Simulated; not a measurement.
C2H3BO at 11 levels of theory: results, times and hardware

C2H3BO has 7 atoms, and is taken here as neutral and with spin multiplicity 1. A run at the CCSD(T)/def2-TZVPP level (166 basis functions) finished in 11 s, on 2 threads of an Intel Xeon 6975P-C (Granite Rapids). Every run below took under a minute.

Neighbour distances include: C–O 1.39 Å, B–O 1.43 Å, C–C 1.35 Å, B–C 1.53 to 1.78 Å. Single points, run with an electronic-structure code.

Method        Basis                       Energy (hartree)  Correlation energy (hartree)  HOMO–LUMO gap (eV)  Wall time  Hardware                                        Notes
LDA           def2-TZVPP (166 functions)  −176.57350        –                             3.61                0.50 s     2 threads, Intel Xeon 6975P-C (Granite Rapids)
revPBE-D4     def2-TZVPP (166 functions)  −178.07650        –                             3.74                0.80 s     2 threads, Intel Xeon 6975P-C (Granite Rapids)
B97M-V        def2-TZVPP (166 functions)  −178.10574        –                             4.33                3.0 s      2 threads, Intel Xeon 6975P-C (Granite Rapids)
r²SCAN-D4     def2-TZVPP (166 functions)  −178.01203        –                             –                   4.7 s      2 threads, Arm Neoverse N1
CAM-B3LYP-D4  def2-TZVPP (166 functions)  −178.02906        –                             8.50                1.4 s      2 threads, Intel Xeon 6975P-C (Granite Rapids)
HSE06-D4      def2-TZVPP (166 functions)  −177.89501        –                             5.24                1.2 s      2 threads, Intel Xeon 6975P-C (Granite Rapids)
PBE0-D4       def2-TZVPP (166 functions)  −177.90475        –                             6.03                1.1 s      2 threads, Intel Xeon 6975P-C (Granite Rapids)
B2PLYP        def2-TZVPP (166 functions)  −177.96899        –                             –                   2.0 s      2 threads, Intel Xeon 6975P-C (Granite Rapids)  4 frozen orbitals
MP2           def2-QZVPP (318 functions)  −177.74573        −0.68427                      –                   7.5 s      2 threads, Intel Xeon 6975P-C (Granite Rapids)  4 frozen orbitals
RPA@PBE       def2-TZVPP (166 functions)  −178.03703        −1.02570                      –                   1.9 s      2 threads, Intel Xeon 6975P-C (Granite Rapids)  4 frozen orbitals
CCSD(T)       def2-TZVPP (166 functions)  −177.74172        −0.68838                      –                   11 s       2 threads, Intel Xeon 6975P-C (Granite Rapids)  4 frozen orbitals

On like hardware and at like settings, B2PLYP/def2-TZVPP took about 0.68 times as long as B97M-V/def2-TZVPP, RPA@PBE/def2-TZVPP about 0.62 times and CCSD(T)/def2-TZVPP about 3.7 times. A ratio under one can come from fewer iterations or a quieter host. No ratio to B97M-V/def2-TZVPP is drawn for MP2/def2-QZVPP, since the runs differ in settings.

The CCSD(T)/def2-TZVPP run was launched with:
    dft run in.yaml --threads 2 --pin off --events-out ev --progress --plain --max-ram 4352MiB

Each time is the wall time of a single run on a host shared with other jobs, which makes it rough. The times of the program are those of a development build of December 2026. Unless noted, its times include a search for a lower state from other starts. Results belong to these settings; their convergence is not shown here.
